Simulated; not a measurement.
# C50H32N10: results and run times by method

C50H32N10 has 92 atoms, and is taken here with a charge of −1 and with spin multiplicity 2. A run at the PBE0-D4/def2-TZVP level (2052 basis functions) took 40 s, on one NVIDIA H100 GPU and 11 threads of an AMD EPYC 7R13 (Zen 3). Every run below took under a minute.

Neighbour distances: C–N 1.33 to 1.35 Å, C–C 1.39 to 1.48 Å, C–H 1.10 to 1.11 Å. Single points, run with an electronic-structure code. Settings: def2-TZVP (2052 functions); unrestricted; no search from other starts; density fitting. Hardware for each run: one NVIDIA H100 GPU and 11 threads of an AMD EPYC 7R13 (Zen 3).

| Method | Energy (hartree) | Wall time | Notes |
| --- | --- | --- | --- |
| PBE-D4 | −2470.20876 | 23 s | started from an earlier run |
| PBE0-D4 | −2470.30143 | 40 s |  |

No ratio is drawn from the two times, since the runs differ in settings.

The PBE0-D4 run was launched with `dft run in.yaml --threads 11 --pin off --events-out ev --progress --plain --max-ram 174080MiB --backend cuda --devices 0, --max-vram 75GiB`.

Times are wall-clock times, each measured once on a host shared with other jobs, which makes it rough. The times of the program are those of a development build of December 2026. Results belong to these settings; their convergence is not shown here.
